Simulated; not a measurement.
# How long does HSE06 take for ZnS?

The system is a periodic cell of composition ZnS. A run at the HSE06 level (64 atoms, 1×1×1 k mesh) finished in 36 s, on one NVIDIA GB300 GPU and 8 threads of an Arm Neoverse V2. Every run below took under five minutes.

Cell: 64 atoms, space group F-43m, edges of 10.713 Å, angles of 90°, 19.21 Å³ per atom. Single points with forces, populations and analysis of states, run with an electronic-structure code. Settings: no spin polarisation.
- LDA (plane waves to 420 eV with PAW; 1×1×1 shifted mesh; symmetry off): 16 s on one NVIDIA H100 GPU and 2 threads of an AMD EPYC 7R13 (Zen 3); gap 2.98 eV, largest force 0.027 eV/Å
- PBE (plane waves to 420 eV with PAW; 1×1×1 shifted mesh; symmetry off): 16 s on one NVIDIA H100 GPU and 2 threads of an AMD EPYC 7R13 (Zen 3); gap 3.19 eV, largest force 0.027 eV/Å
- r²SCAN (plane waves to 500 eV with PAW; 1×1×1 mesh): 6.6 s on one NVIDIA GB300 GPU and 8 threads of an Arm Neoverse V2; gap 2.78 eV, largest force 0.000 eV/Å
- HSE06 (plane waves to 420 eV with PAW; 1×1×1 mesh): 36 s on one NVIDIA GB300 GPU and 8 threads of an Arm Neoverse V2; gap 3.48 eV, largest force 0.000 eV/Å
- PBE0 (plane waves to 420 eV with PAW; 1×1×1 shifted mesh; symmetry off): 80 s on one NVIDIA H100 GPU and 2 threads of an AMD EPYC 7R13 (Zen 3); gap 5.15 eV, largest force 0.019 eV/Å

No ratio to PBE is drawn for r²SCAN, HSE06 or PBE0, because of different hardware or settings or a GPU on a shared host. From PBE to PBE0 the gap goes from 3.19 to 5.15 eV.

The HSE06 run was launched with `dft run in.yaml --threads 8 --pin off --max-ram 118750MiB --runs-dir r --events-out ev --progress --plain --backend cuda --devices 0,`.

Times are wall-clock times, each measured once on a host shared with other jobs, which makes it rough. Other jobs may have used the GPU too. The times of the program are those of a development build of December 2026. Gaps are read on the k mesh, which can miss the band edges. The results hold for the settings shown, and need not be converged.
